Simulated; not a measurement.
# CuAlGeH3F at 2 levels of theory: results, times and hardware

CuAlGeH3F has 7 atoms, and is taken here as neutral and with spin multiplicity 1. A run at the r²SCAN-D4/def2-SVP level (110 basis functions) took 2.1 s, on 2 threads of an Intel Xeon Platinum 8488C (Sapphire Rapids). Every run below took under ten seconds.

Neighbour distances include: Cu–Ge 3.03 Å, Al–Ge 2.46 Å, Cu–Al 2.39 Å, Al–F 1.65 Å. Single points, run with an electronic-structure code. Hardware for each run: 2 threads of an Intel Xeon Platinum 8488C (Sapphire Rapids).
- r²SCAN-D4 (def2-SVP, 110 functions; no search from other starts): 2.1 s; energy −4060.88872 hartree, HOMO–LUMO gap 1.91 eV
- HF (STO-3G, 53 functions): 5.7 s; energy −4010.80328 hartree

No ratio is drawn from the two times, since the runs differ in settings.

The r²SCAN-D4/def2-SVP run was launched with `dft run input.yaml --threads 2 --pin off --max-ram 4350MiB --events-out events.jsonl --progress --plain --runs-dir runs`.

Each time is the wall time of a single run on a shared host, where other jobs can slow it. The program was a development build of December 2026, and later builds may differ in speed. Unless noted, its times include a search for a lower state from other starts. The results hold for the settings shown, and need not be converged.
